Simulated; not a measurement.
What PBE and CCSD(T) cost for C3H7GeN

C3H7GeN (SMILES [CH]1=NC[CH2][GeH2]1) has 12 atoms, and is taken here as neutral and with spin multiplicity 1. A run at the CCSD(T)/def2-TZVPP level (270 basis functions) took 6.2 min, on 4 threads of an Arm Neoverse V1. Every run below took under ten minutes.

Neighbour distances include: Ge–C 1.96 to 1.97 Å, C–N 1.26 to 1.46 Å, C–C 1.54 Å, Ge–H 1.54 Å. Single points, run with an electronic-structure code. Each run used 4 threads of an Arm Neoverse V1.

Method     Basis                       Energy (hartree)  Correlation energy (hartree)  HOMO–LUMO gap (eV)  Dipole (D)  Wall time  Notes
PBE-D4     def2-TZVPP (270 functions)  −2249.78642       –                             3.98                1.30        3.5 s      also forces
r²SCAN-D4  def2-TZVPP (270 functions)  −2250.20870       –                             4.43                1.36        6.5 s      also forces
B3LYP-D4   def2-TZVPP (270 functions)  −2250.38543       –                             5.93                1.44        7.0 s      also forces
PBE0-D4    def2-TZVPP (270 functions)  −2249.85721       –                             6.39                –           4.4 s
ωB97X-V    def2-TZVPP (270 functions)  −2250.07927       –                             11.03               –           11 s
B2PLYP     def2-TZVPP (270 functions)  −2249.79619       –                             –                   –           9.0 s      13 frozen orbitals
MP2        def2-QZVPP (527 functions)  −2248.83839       −1.26540                      –                   –           43 s       13 frozen orbitals
CCSD(T)    def2-TZVPP (270 functions)  −2248.55728       −1.03376                      –                   –           6.2 min    13 frozen orbitals

With matching settings and hardware, r²SCAN-D4/def2-TZVPP took about 1.9 times as long as PBE-D4/def2-TZVPP, and B3LYP-D4/def2-TZVPP about 2.0 times. No ratio to PBE-D4/def2-TZVPP is drawn for the other higher levels, since the runs differ in settings.

The CCSD(T)/def2-TZVPP run was launched with:
    dft run in.yaml --threads 4 --pin off --events-out ev --progress --plain --max-ram 10444MiB

Times are wall-clock times, each measured once on a host shared with other jobs, which makes it rough. The program was a development build of December 2026, and later builds may differ in speed. Unless noted, its times include a search for a lower state from other starts. The results hold for the settings shown, and need not be converged.
